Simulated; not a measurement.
# AlBH3SO at 6 levels of theory: results, times and hardware

AlBH3SO (SMILES B[O][AlH][S-]) has 7 atoms, and is taken here with a charge of −1 and with spin multiplicity 1. A run at the CCSD(T)/def2-TZVPPD level (227 basis functions) finished in 68 s, on 2 threads of an AMD EPYC 7B13 (Zen 3).

Neighbour distances include: Al–S 2.07 Å, Al–O 1.74 Å, B–O 1.31 Å, Al–H 1.61 Å. Single points, computed with an electronic-structure code. Settings: def2-TZVPPD (227 functions). Each one ran with 2 threads of an AMD EPYC 7B13 (Zen 3).

| Method | Energy (hartree) | Correlation energy (hartree) | HOMO–LUMO gap (eV) | Wall time | Notes |
| --- | --- | --- | --- | --- | --- |
| PBE-D4 | −742.32469 | – | – | 2.6 s |  |
| r²SCAN-D4 | −742.65035 | – | – | 4.7 s |  |
| B3LYP-D4 | −742.81886 | – | – | 3.8 s |  |
| PBE0-D4 | −742.38578 | – | 4.56 | 3.4 s |  |
| ωB97M-V | −742.68349 | – | – | 11 s |  |
| CCSD(T) | −741.65185 | −0.65980 | – | 68 s | 12 frozen orbitals |

On like hardware and at like settings, r²SCAN-D4 took about 1.8 times as long as PBE-D4, ωB97M-V about 4.2 times and CCSD(T) about 26 times.

The CCSD(T) run was launched with `dft run in.yaml --threads 2 --pin off --events-out ev --progress --plain --max-ram 4352MiB`.

Times are wall-clock times, each measured once on a shared host, where other jobs can slow it. The program was a development build of December 2026, and later builds may differ in speed. Unless noted, its times include a search for a lower state from other starts. Results belong to these settings; their convergence is not shown here.
